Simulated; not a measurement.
# How long does PBE0 take for ZnSiNH5?

ZnSiNH5 (SMILES [SiH3][NH][ZnH]) has 8 atoms, and is taken here as neutral and with spin multiplicity 3, which need not be its ground state. A run at the PBE0/def2-TZVPD level (176 basis functions) took 49 s, on 2 threads of an AMD EPYC (Zen 3). Every run below took under a minute.

Neighbour distances include: Zn–N 1.83 Å, Si–N 1.72 Å, Zn–H 1.53 Å, Si–H 1.50 Å. Single point, computed with an electronic-structure code. Settings: def2-TZVPD (176 functions); unrestricted. PBE0 took 49 s on 2 threads of an AMD EPYC (Zen 3). Result: energy −2126.07285 hartree.

Another geometry was used too. Neighbour distances include: Zn–N 1.84 Å, Si–N 1.72 Å, Zn–H 1.48 Å, Si–H 1.47 Å. Single point, run with an electronic-structure code. Settings: def2-SVP (88 functions); unrestricted; no search from other starts. r²SCAN-D4 took 7.5 s on 2 threads of an AMD EPYC (Zen 3). Result: energy −2126.00571 hartree.

The PBE0/def2-TZVPD run was launched with `dft run input.yaml --threads 2 --pin off --max-ram 4350MiB --events-out events.jsonl --progress --plain --runs-dir runs`.

Times are wall-clock times, each measured once on a shared host, where other jobs can slow it. The times of the program are those of a development build of December 2026. Unless noted, its times include a search for a lower state from other starts. Results belong to these settings; their convergence is not shown here.
